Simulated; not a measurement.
CH5BBe at 2 levels of theory: results, times and hardware

CH5BBe (SMILES [BeH][CH2]B) has 8 atoms, and is taken here as neutral and with spin multiplicity 3, which need not be its ground state. A run at the PBE0/def2-TZVPD level (141 basis functions) finished in 35 s, on 1 thread of an AMD EPYC (Zen 3).

Neighbour distances include: B–C 1.53 Å, Be–C 1.69 Å, C–H 1.11 Å, B–H 1.22 Å. Single point, run with an electronic-structure code. Settings: def2-TZVPD (141 functions); unrestricted. PBE0 took 35 s on 1 thread of an AMD EPYC (Zen 3). Result: energy −80.39988 hartree.

Another geometry was used too. Neighbour distances include: B–C 1.53 Å, Be–C 1.73 Å, C–H 1.09 Å, B–H 1.18 Å. Single point, run with an electronic-structure code. Settings: def2-SVP (62 functions); unrestricted; no search from other starts. r²SCAN-D4 took 5.7 s on 1 thread of an AMD EPYC (Zen 3). Result: energy −80.38114 hartree.

The PBE0/def2-TZVPD run was launched with:
    dft run input.yaml --threads 1 --pin off --max-ram 2610MiB --events-out events.jsonl --progress --plain --runs-dir runs

Each time is the wall time of a single run on a host shared with other jobs, which makes it rough. The times of the program are those of a development build of December 2026. Unless noted, its times include a search for a lower state from other starts. The results hold for the settings shown, and need not be converged.
